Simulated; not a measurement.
# The cost of calculations on Ga48N49

The system is a supercell of composition Ga48N49 with a charge of +2 per cell. A run at the HSE06 level (97 atoms, 1×1×1 shifted k mesh) needed 2.1 min, on one NVIDIA H100 GPU and 4 threads of an AMD EPYC 7R13 (Zen 3), building on an earlier run. Every run below took under five minutes.

Cell: 97 atoms, edges of 11.150, 11.150 and 10.487 Å, angles of 90°, 90° and 120°, 11.64 Å³ per atom. Single points with forces, run with an electronic-structure code. Settings: a 1×1×1 shifted k mesh; spin-polarised; total moment held. Each run used one NVIDIA H100 GPU and 4 threads of an AMD EPYC 7R13 (Zen 3).

| Method | Basis | Gap (eV) | Largest force (eV/Å) | Net moment (μB) | Wall time | Notes |
| --- | --- | --- | --- | --- | --- | --- |
| PBE | PAW (an earlier set), 420 eV | 0.30 | 0.021 | 1.00 | 24 s | started from an earlier run |
| r²SCAN | PAW (an earlier set), 500 eV | 0.64 | 0.640 | 1.00 | 11 s |  |
| HSE06 | PAW (an earlier set), 420 eV | 1.72 | 1.990 | 1.00 | 2.1 min | started from an earlier run; also populations, field gradients and analysis of states |

No ratio to PBE is drawn for r²SCAN or HSE06, since the runs differ in settings. From PBE to HSE06 the gap goes from 0.30 to 1.72 eV.

Times are wall-clock times, each measured once on a shared host, where other jobs can slow it. Other jobs may have used the GPU too. The times of the program are those of a development build of December 2026. With spin, its times can include a search for a lower state. Gaps lie between the cell's highest filled and lowest empty level on the k mesh. The results hold for the settings shown, and need not be converged.
